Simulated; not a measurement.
GeH2O2Cl2 at 3 levels of theory: results, times and hardware

GeH2O2Cl2 has 7 atoms, and is taken here with a charge of −1 and with spin multiplicity 2. A run at the PBE0-D4/def2-TZVPD level (244 basis functions) needed 17 s, on 4 threads of an Arm Neoverse V1, building on an earlier run. Every run below took under a minute.

Neighbour distances: Ge–Cl 2.14 Å, Ge–O 1.74 Å, O–H 0.96 Å. Single points, run with an electronic-structure code. Settings: def2-TZVPD (244 functions); unrestricted; no search from other starts; started from an earlier run. Each run used 4 threads of an Arm Neoverse V1.

Method     Energy (hartree)  Wall time
PBE-D4     −3148.47457       6.5 s
r²SCAN-D4  −3149.16785       16 s
PBE0-D4    −3148.58909       17 s

No ratio to PBE-D4 is drawn for r²SCAN-D4 or PBE0-D4, because of a start from an earlier run. The highest filled level lies above zero in at least one run, where the extra charge is then held only by the finite basis.

The PBE0-D4 run was launched with:
    dft run in.yaml --threads 4 --pin off --events-out ev --progress --plain --max-ram 3916MiB

Each time is the wall time of a single run on a shared host, where other jobs can slow it. The program was a development build of December 2026, and later builds may differ in speed. Results belong to these settings; their convergence is not shown here.
